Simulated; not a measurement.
# Timings for Al2H3: PBE, CCSDT(Q) and more

Al2H3 has 5 atoms, and is taken here with a charge of +1 and with spin multiplicity 1. A run at the CCSDT(Q)/cc-pVDZ level (51 basis functions) finished in 3.2 s, on 1 thread of an Arm Neoverse V2.

Neighbour distances: Al–Al 2.46 Å, Al–H 1.59 Å. Single points, run with an electronic-structure code. Settings: cc-pVDZ (51 functions). Each run used 1 thread of an Arm Neoverse V2.

| Method | Energy (hartree) | Correlation energy (hartree) | HOMO–LUMO gap (eV) | Wall time | Notes |
| --- | --- | --- | --- | --- | --- |
| PBE | −486.04785 | – | 2.97 | 0.63 s |  |
| r²SCAN | −486.26905 | – | – | 1.6 s | also forces |
| HF | −485.29456 | – | – | 0.36 s | unrestricted |
| B3LYP | −486.38070 | – | – | 0.72 s |  |
| HSE06 | −486.08840 | – | – | 0.81 s |  |
| PBE0 | −486.10073 | – | 4.83 | 0.90 s | also forces |
| PBE-QIDH | −485.91496 | – | – | 1.0 s | 10 frozen orbitals |
| MP2 | −485.39967 | −0.10511 | – | 0.24 s | 10 frozen orbitals |
| RPA@PBE | −485.53126 | −0.25525 | – | 1.0 s | 10 frozen orbitals |
| CCSD(T) | −485.43712 | −0.14256 | – | 0.87 s | 10 frozen orbitals; also forces |
| BCCD(T) | −485.43714 | −0.14258 | – | 0.48 s | 10 frozen orbitals |
| CCSDT | −485.43791 | −0.14335 | – | 49 s | 10 frozen orbitals; unrestricted; also forces |
| CCSDT(Q) | −485.43801 | −0.14345 | – | 3.2 s | 10 frozen orbitals |

With matching settings and hardware, RPA@PBE took about as long as PBE-QIDH, and CCSDT(Q) about 3.1 times as long. No ratio to PBE-QIDH is drawn for the other higher levels, because of different settings or a very short run. CCSDT(Q) lies 0.89 millihartree below CCSD(T).

The CCSDT(Q) run was launched with `dft run in.yaml --threads 1 --pin off --events-out ev --progress --plain --max-ram 2393MiB`.

Each time is the wall time of a single run on a shared host, where other jobs can slow it. The times of the program are those of a development build of December 2026. Unless noted, its times include a search for a lower state from other starts. The results hold for the settings shown, and need not be converged.
